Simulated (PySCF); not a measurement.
# The cost of calculations on CH2FN

The system is CH2FN in a periodic box. A run at the G₀W₀@PBE0 level (5 atoms, 1×1×1 k mesh) finished in 5.5 s in PySCF, on 2 threads of an Arm Neoverse V2, building on an earlier run.

Cell: 5 atoms, edges of 12.000, 11.000 and 11.000 Å, angles of 90°. Single points, computed with PySCF 2.14.0. Settings: Gaussian basis def2-svp (all-electron); a 1×1×1 k mesh; no spin polarisation; integrals read from an earlier run. Each run used 2 threads of an Arm Neoverse V2.

| Method | Gap (eV) | Correlation energy (eV/atom) | Wall time | Notes |
| --- | --- | --- | --- | --- |
| RPA@PBE | – | −3.991 | 6.9 s | 3 frozen bands; time includes a second solve with a finite-size correction |
| G₀W₀@PBE0 | 14.11 | – | 5.5 s | 3 frozen bands |

No ratio is drawn from the two times, because of a start from an earlier run. The 14.11 eV of G₀W₀@PBE0 is a quasiparticle gap; its starting point has 8.73 eV.

The G₀W₀@PBE0 run was launched with `OMP_NUM_THREADS=2 python -u run.py > log`.

Times are wall-clock times, each measured once on a host shared with other jobs, which makes it rough. Gaps lie between the cell's highest filled and lowest empty level on the k mesh. Results belong to these settings; their convergence is not shown here.
